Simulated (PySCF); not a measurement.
# What LC-ωPBE and PBE0 cost for C6H8OSe

C6H8OSe (SMILES CC(=O)C1=CCC[Se]1) has 16 atoms, and is taken here as neutral and with spin multiplicity 1. An NMR calculation at the PBE0/pcSseg-1 level (200 basis functions) finished in 44 s in PySCF, on 1 thread of an Arm Neoverse V1.

Neighbour distances: C–Se 1.92 to 1.98 Å, C–O 1.21 Å, C–C 1.34 to 1.53 Å, C–H 1.08 to 1.10 Å. NMR calculations, computed with PySCF 2.14.0 (with in-house routines). Settings: density fitting.

| Method | Basis | Mean C shielding (ppm) | Mean H shielding (ppm) | HOMO–LUMO gap (eV) | Wall time | Hardware | Notes |
| --- | --- | --- | --- | --- | --- | --- | --- |
| LC-ωPBE | 3-21G (101 functions) | 126.4 | 30.06 | 9.47 | 11 s | 1 thread, AMD EPYC 9R45 (Zen 5) |  |
| PBE0 | pcSseg-1 (200 functions) | 86.4 | 28.36 | 4.48 | 44 s | 1 thread, Arm Neoverse V1 | also field gradients and a triplet excitation |
| ωB97X-D | cc-pVDZ (165 functions) | 102.8 | 28.75 | 8.13 | 19 s | 1 thread, AMD EPYC 9R45 (Zen 5) | also field gradients |

No ratio to LC-ωPBE/3-21G is drawn for PBE0/pcSseg-1 or ωB97X-D/cc-pVDZ, since the runs differ in hardware or settings.

Times are wall-clock times, each measured once on a host shared with other jobs, which makes it rough. Results belong to these settings; their convergence is not shown here.
